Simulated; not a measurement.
# C4H5FSi at 2 levels of theory: results, times and hardware

C4H5FSi has 11 atoms, and is taken here as neutral and with spin multiplicity 1. A run at the r²SCAN-D4/def2-SVP level (113 basis functions) finished in 6.3 s, on 2 threads of an AMD EPYC (Zen 3). Every run below took under ten seconds.

Neighbour distances include: Si–C 1.90 Å, C–F 1.36 Å, C–C 1.33 to 1.45 Å, Si–H 1.49 Å. Single points, run with an electronic-structure code. Each run used 2 threads of an AMD EPYC (Zen 3).

| Method | Basis | Energy (hartree) | Wall time | Notes |
| --- | --- | --- | --- | --- |
| r²SCAN-D4 | def2-SVP (113 functions) | −544.19809 | 6.3 s | no search from other starts |
| HF | STO-3G (39 functions) | −536.02256 | 1.0 s |  |

No cost ratio is given, since the runs differ in settings.

The r²SCAN-D4/def2-SVP run was launched with `dft run input.yaml --threads 2 --pin off --max-ram 4350MiB --events-out events.jsonl --progress --plain --runs-dir runs`.

Times are wall-clock times, each measured once on a shared host, where other jobs can slow it. The program was a development build of December 2026, and later builds may differ in speed. Unless noted, its times include a search for a lower state from other starts. The results hold for the settings shown, and need not be converged.
